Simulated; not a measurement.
# WIn31P32: results and run times by method

The system is a supercell of composition WIn31P32 with a charge of +2 per cell. A run at the HSE06 level (64 atoms, 1×1×1 shifted k mesh) needed 83 s, on one NVIDIA GB200 GPU and 8 threads of an Arm Neoverse V2.

Cell: 64 atoms, edges of 11.756 Å, angles of 90°, 25.39 Å³ per atom. Single points with forces, populations and analysis of states, run with an electronic-structure code. Settings: a 1×1×1 shifted k mesh; spin-polarised; symmetry off. Each one ran with one NVIDIA GB200 GPU and 8 threads of an Arm Neoverse V2.

| Method | Basis | Gap (eV) | Largest force (eV/Å) | Net moment (μB) | Wall time |
| --- | --- | --- | --- | --- | --- |
| r²SCAN | PAW, 500 eV | 0.19 | 0.274 | 1.00 | 12 s |
| HSE06 | PAW, 420 eV | – | 0.294 | – | 83 s |

No cost ratio is given, since the runs differ in settings. At one k point in this cell, the results of HSE06 may be off.

The HSE06 run was launched with `dft run in.yaml --threads 8 --pin off --max-ram 118750MiB --runs-dir r --events-out ev --progress --plain --backend cuda --devices 0, --max-vram 170GiB`.

Each time is the wall time of a single run on a host shared with other jobs, which makes it rough. Other jobs may have used the GPU too. The program was a development build of December 2026, and later builds may differ in speed. With spin, its times can include a search for a lower state. Gaps lie between the cell's highest filled and lowest empty level on the k mesh. The results hold for the settings shown, and need not be converged.
